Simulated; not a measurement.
# What r²SCAN and CCSD(T) cost for C3H8BI

C3H8BI (SMILES CCCBI) has 13 atoms, and is taken here as neutral and with spin multiplicity 1. A run at the CCSD(T)/def2-SVP level (122 basis functions) needed 30 s, on 2 threads of an Arm Neoverse V1. Every run below took under a minute.

Neighbour distances include: B–I 2.15 Å, C–C 1.53 Å, B–C 1.55 Å, C–H 1.10 to 1.11 Å. Single points, computed with an electronic-structure code. Settings: core potential. Hardware for each run: 2 threads of an Arm Neoverse V1.

| Method | Basis | Energy (hartree) | Correlation energy (hartree) | Wall time | Notes |
| --- | --- | --- | --- | --- | --- |
| MP2 | def2-TZVPP (286 functions) | −440.81109 | −1.12713 | 11 s | 8 frozen orbitals |
| CCSD(T) | def2-SVP (122 functions) | −440.23992 | −0.71796 | 30 s | 8 frozen orbitals |

No ratio is drawn from the two times, since the runs differ in settings.

Another geometry was used too. Neighbour distances include: B–I 2.10 Å, C–C 1.52 to 1.53 Å, B–C 1.57 Å, C–H 1.09 to 1.10 Å. Single point, run with an electronic-structure code. Settings: def2-SVP (122 functions); no search from other starts; core potential. r²SCAN-D4 took 2.2 s on 2 threads of an Arm Neoverse V1. Result: energy −441.62064 hartree.

The CCSD(T)/def2-SVP run was launched with `dft run input.yaml --threads 2 --pin off --max-ram 4350MiB --events-out events.jsonl --progress --plain --runs-dir runs`.

Each time is the wall time of a single run on a host shared with other jobs, which makes it rough. The times of the program are those of a development build of December 2026. Unless noted, its times include a search for a lower state from other starts. The results hold for the settings shown, and need not be converged.
